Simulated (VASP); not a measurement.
LaAg4O2: results and run times by method

The system is a crystal of composition LaAg4O2. A run at the r²SCAN level (7 atoms, 8×8×4 k mesh) finished in 18 min in VASP, with 1 MPI rank on an Intel Xeon (Emerald Rapids).

Cell: 7 atoms, space group P-4m2, edges of 3.778, 3.778 and 10.143 Å, angles of 90°, 20.68 Å³ per atom. Single points with forces and stress, run with VASP 6.6.1. Settings: an 8×8×4 k mesh; no spin polarisation.

Method  Basis                    Gap (eV)  Pressure (GPa)  Largest force (eV/Å)  Wall time  Hardware                                 Notes
PBE     PAW (Ag, La, O), 600 eV  none      −0.2            0.018                 6.1 min    1 MPI rank, Intel Xeon                   also fields on a grid
r²SCAN  PAW (Ag, La, O), 660 eV  none      −2.4            0.058                 18 min     1 MPI rank, Intel Xeon (Emerald Rapids)

No cost ratio is given, since the runs differ in hardware and settings. The time of r²SCAN includes a first step with PBE, which took 5.7 min.

Each step of the r²SCAN run was launched with:
    mpirun -np 1 vasp_std > vasp.out

Each time is the wall time of a single run on a shared host, where other jobs can slow it. Results belong to these settings; their convergence is not shown here.
